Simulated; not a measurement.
What PBE and r²SCAN cost for Ba2H3

The system is a crystal of composition Ba2H3. A run at the r²SCAN level (10 atoms, 6×6×6 k mesh) finished in 4.8 min, on 1 thread of an Intel Xeon Platinum 8488C (Sapphire Rapids). Every run below took under ten minutes.

Cell: 10 atoms, space group P4_2/mcm, edges of 6.366, 6.366 and 6.310 Å, angles of 90°, 25.57 Å³ per atom. Single points with forces, stress, bands on a path, DOS, Bader charges, populations and fields on a grid, computed with an electronic-structure code. Settings: a 6×6×6 k mesh; no spin polarisation. Each one ran with 1 thread of an Intel Xeon Platinum 8488C (Sapphire Rapids).

Method  Basis        Gap (eV)  Pressure (GPa)  Largest force (eV/Å)  Wall time
PBE     PAW, 420 eV  none      0.0             0.002                 3.2 min
r²SCAN  PAW, 500 eV  none      0.2             0.010                 4.8 min

No ratio is drawn from the two times, since the runs differ in settings.

The r²SCAN run was launched with:
    dft run input.yaml --threads 1 --pin off --max-ram 2560MiB --backend cpu --events-out ev --progress --plain --runs-dir out

Each time is the wall time of a single run on a host shared with other jobs, which makes it rough. The times of the program are those of a development build of December 2026. Results belong to these settings; their convergence is not shown here.
